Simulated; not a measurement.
# The cost of calculations on B33P32

The system is a supercell of composition B33P32 with a charge of −1 per cell. A run at the HSE06 level (65 atoms, 1×1×1 shifted k mesh) needed 98 s, on 7 threads of an Arm Neoverse V2. Every run below took under five minutes.

Cell: 65 atoms, edges of 9.040 Å, angles of 90°, 11.37 Å³ per atom. Single point with forces, populations and analysis of states, run with an electronic-structure code. Settings: plane waves to 420 eV with PAW; a 1×1×1 shifted k mesh; no spin polarisation; symmetry off. HSE06 took 98 s on 7 threads of an Arm Neoverse V2. Result: largest force 0.312 eV/Å.

At one k point in this cell, the results of HSE06 may be off.

Starting cell: 65 atoms, edges of 9.040 Å, angles of 90°, 11.37 Å³ per atom. Its atoms' positions may differ from those above. Relaxation of the atoms, computed with an electronic-structure code. Further output: populations. Settings: plane waves to 420 eV with PAW; a 1×1×1 shifted k mesh; no spin polarisation; symmetry off. PBEsol took 71 s on 7 threads of an Arm Neoverse V2. Result: gap 0.97 eV.

The HSE06 run was launched with `dft run in.yaml --threads 7 --pin off --max-ram 13300MiB --runs-dir r --events-out ev --progress --plain`.

Times are wall-clock times, each measured once on a host shared with other jobs, which makes it rough. The program was a development build of December 2026, and later builds may differ in speed. Gaps lie between the cell's highest filled and lowest empty level on the k mesh. The results hold for the settings shown, and need not be converged.
